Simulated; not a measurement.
# What PBE and HSE06 cost for Hf27C3H6O55

The system is a slab of composition Hf27C3H6O55. A run at the HSE06-D3(BJ) level (91 atoms, 1×1×1 k mesh) finished in 17 s, on one NVIDIA H100 GPU and 4 threads of an AMD EPYC 7R13 (Zen 3). Every run below took under a minute.

Cell: 91 atoms, edges of 10.776, 10.776 and 22.832 Å, angles of 90°, 90° and 60°. Single points, computed with an electronic-structure code. Settings: a 1×1×1 k mesh; no spin polarisation. Each one ran with one NVIDIA H100 GPU and 4 threads of an AMD EPYC 7R13 (Zen 3).

| Method | Basis | Gap (eV) | Largest force (eV/Å) | Wall time | Notes |
| --- | --- | --- | --- | --- | --- |
| PBE | PAW, 420 eV | 3.21 | 0.655 | 2.3 s | also forces |
| r²SCAN | PAW, 500 eV | 3.74 | 0.810 | 6.2 s | also forces |
| HSE06-D3(BJ) | PAW, 420 eV | 4.91 | – | 17 s |  |

No ratio to PBE is drawn for r²SCAN or HSE06-D3(BJ), since the runs differ in settings. The gap is 1.70 eV wider with HSE06-D3(BJ) than with PBE. The forces show that the atoms are well away from equilibrium.

Each time is the wall time of a single run on a host shared with other jobs, which makes it rough. Other jobs may have used the GPU too. The times of the program are those of a development build of December 2026. Gaps lie between the cell's highest filled and lowest empty level on the k mesh. Results belong to these settings; their convergence is not shown here.
